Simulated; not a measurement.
# Timings for C3H8AlK: HF and r²SCAN

C3H8AlK (SMILES CC[CH2][AlH][K]) has 13 atoms, and is taken here as neutral and with spin multiplicity 1. A run at the r²SCAN-D4/def2-SVP level (124 basis functions) took 6.3 s, on 2 threads of an Arm Neoverse N1. Every run below took under ten seconds.

Neighbour distances include: K–Al 3.07 Å, Al–C 2.03 Å, C–C 1.52 to 1.53 Å, Al–H 1.61 Å. Single points, computed with an electronic-structure code. Each one ran with 2 threads of an Arm Neoverse N1.
- r²SCAN-D4 (def2-SVP, 124 functions; no search from other starts): 6.3 s; energy −961.07143 hartree
- HF (STO-3G, 45 functions): 0.36 s; energy −948.96306 hartree

No ratio is drawn from the two times, since the runs differ in settings.

The r²SCAN-D4/def2-SVP run was launched with `dft run input.yaml --threads 2 --pin off --max-ram 4350MiB --events-out events.jsonl --progress --plain --runs-dir runs`.

Times are wall-clock times, each measured once on a host shared with other jobs, which makes it rough. The program was a development build of December 2026, and later builds may differ in speed. Unless noted, its times include a search for a lower state from other starts. Results belong to these settings; their convergence is not shown here.
